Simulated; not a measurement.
What HF and r²SCAN cost for C2H8SiSn

C2H8SiSn (SMILES C[SiH2][CH2][SnH]) has 12 atoms, and is taken here as neutral and with spin multiplicity 1. A run at the r²SCAN-D4/def2-SVP level (112 basis functions) finished in 2.3 s, on 2 threads of an Arm Neoverse V2. Every run below took under ten seconds.

Neighbour distances include: Sn–C 2.25 Å, Si–C 1.89 to 1.91 Å, Sn–H 1.83 Å, Si–H 1.47 to 1.48 Å. Single points, computed with an electronic-structure code. Hardware for each run: 2 threads of an Arm Neoverse V2.

Method     Basis                     Energy (hartree)  Wall time  Notes
r²SCAN-D4  def2-SVP (112 functions)  −584.64212        2.3 s      no search from other starts; core potential
HF         STO-3G (54 functions)     −6328.34191       0.44 s

No ratio is drawn from the two times, since the runs differ in settings.

The r²SCAN-D4/def2-SVP run was launched with:
    dft run input.yaml --threads 2 --pin off --max-ram 4350MiB --events-out events.jsonl --progress --plain --runs-dir runs

Each time is the wall time of a single run on a shared host, where other jobs can slow it. The program was a development build of December 2026, and later builds may differ in speed. Unless noted, its times include a search for a lower state from other starts. Results belong to these settings; their convergence is not shown here.
